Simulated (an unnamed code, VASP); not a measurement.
# Pb32S31: PBEsol and HSE06

The system is a supercell of composition Pb32S31. A run at the HSE06 level (63 atoms, 1×1×1 shifted k mesh) needed 29 s in the unnamed code, on one NVIDIA GB200 GPU and 8 threads of an Arm Neoverse V2.

Cell: 63 atoms, edges of 11.800 Å, angles of 90°, 26.08 Å³ per atom. Single point with forces, populations and analysis of states, run with the unnamed code. Settings: plane waves to 420 eV with PAW; a 1×1×1 shifted k mesh; no spin polarisation; symmetry off. HSE06 took 29 s on one NVIDIA GB200 GPU and 8 threads of an Arm Neoverse V2. Result: gap 1.71 eV, largest force 0.043 eV/Å.

Cell: 63 atoms, edges of 11.800 Å, angles of 90°, 26.08 Å³ per atom. Its atoms' positions may differ from those above. Single point with forces, stress and fields on a grid, run with VASP 6.6.1. Settings: plane waves to 400 eV with PAW (Pb_d, S); a 1×1×1 shifted k mesh; no spin polarisation; symmetry off; PBEsol. Result: gap 1.22 eV, pressure −0.5 GPa, largest force 0.032 eV/Å.

The HSE06 run was launched with `dft run in.yaml --threads 8 --pin off --max-ram 118750MiB --runs-dir r --events-out ev --progress --plain --backend cuda --devices 0, --max-vram 170GiB`.

Each time is the wall time of a single run on a host shared with other jobs, which makes it rough. Other jobs may have used the GPU too. The unnamed code was a development build of December 2026, and later builds may differ in speed. Gaps lie between the cell's highest filled and lowest empty level on the k mesh. Results belong to these settings; their convergence is not shown here.
